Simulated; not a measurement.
Timings for TlGaTe2: PBE and r²SCAN

The system is a crystal of composition TlGaTe2. A run at the r²SCAN level (4 atoms, 8×8×8 k mesh) needed 15 s, on 2 threads of an AMD EPYC 7R43 (Zen 3). Every run below took under a minute.

Cell: 4 atoms, space group R-3m, edges of 8.308 Å, angles of 29°, 29.83 Å³ per atom. Single points with forces, stress and bands on a path, computed with an electronic-structure code. Settings: an 8×8×8 k mesh; no spin polarisation. Each one ran with 2 threads of an AMD EPYC 7R43 (Zen 3).

Method  Basis        Gap (eV)  Pressure (GPa)  Largest force (eV/Å)  Wall time
PBE     PAW, 420 eV  none      0.9             0.131                 8.8 s
r²SCAN  PAW, 500 eV  none      −0.1            0.029                 15 s

No cost ratio is given, since the runs differ in settings.

Starting cell: 4 atoms, space group R-3m, edges of 8.310 Å, angles of 29.3°, 30.46 Å³ per atom. Relaxation of cell and atoms, run with an electronic-structure code. Settings: plane waves to 500 eV with PAW; a 6×6×6 k mesh; no spin polarisation. r²SCAN took 35 s on 2 threads of an AMD EPYC 7R43 (Zen 3). Result: relaxed volume 29.83 Å³/atom, no gap.

The r²SCAN (single point) run was launched with:
    dft run input.yaml --threads 2 --pin off --max-ram 2211MiB --backend cpu --events-out ev --progress --plain --runs-dir out

Times are wall-clock times, each measured once on a shared host, where other jobs can slow it. The program was a development build of December 2026, and later builds may differ in speed. The results hold for the settings shown, and need not be converged.
